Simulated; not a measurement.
Timings for C2H9NSi3: r²SCAN, CCSD(T) and more

C2H9NSi3 (SMILES C#C[SiH](N)[SiH2][SiH3]) has 15 atoms, and is taken here as neutral and with spin multiplicity 1. A run at the CCSD(T)/def2-SVP level (141 basis functions) finished in 18 s, on 2 threads of an Intel Xeon Platinum 8375C (Ice Lake).

Neighbour distances include: Si–Si 2.34 to 2.35 Å, Si–N 1.73 Å, Si–C 1.85 Å, C–C 1.22 Å. Single points, run with an electronic-structure code. Each one ran with 2 threads of an Intel Xeon Platinum 8375C (Ice Lake).

Method   Basis                       Energy (hartree)  Correlation energy (hartree)  Wall time  Notes
MP2      def2-TZVPP (345 functions)  −1003.17099       −0.88910                      13 s       18 frozen orbitals
CCSD(T)  def2-SVP (141 functions)    −1002.63800       −0.82278                      18 s       18 frozen orbitals

No cost ratio is given, since the runs differ in settings.

Another geometry was used too. Neighbour distances include: Si–Si 2.31 to 2.33 Å, Si–N 1.73 Å, Si–C 1.86 Å, C–C 1.20 Å. Single point, run with an electronic-structure code. Settings: def2-SVP (141 functions); no search from other starts. r²SCAN-D4 took 2.3 s on 2 threads of an Intel Xeon Platinum 8375C (Ice Lake). Result: energy −1004.27236 hartree, HOMO–LUMO gap 4.82 eV.

The CCSD(T)/def2-SVP run was launched with:
    dft run input.yaml --threads 2 --pin off --max-ram 5220MiB --events-out events.jsonl --progress --plain --runs-dir runs

Times are wall-clock times, each measured once on a shared host, where other jobs can slow it. The times of the program are those of a development build of December 2026. Unless noted, its times include a search for a lower state from other starts. The results hold for the settings shown, and need not be converged.
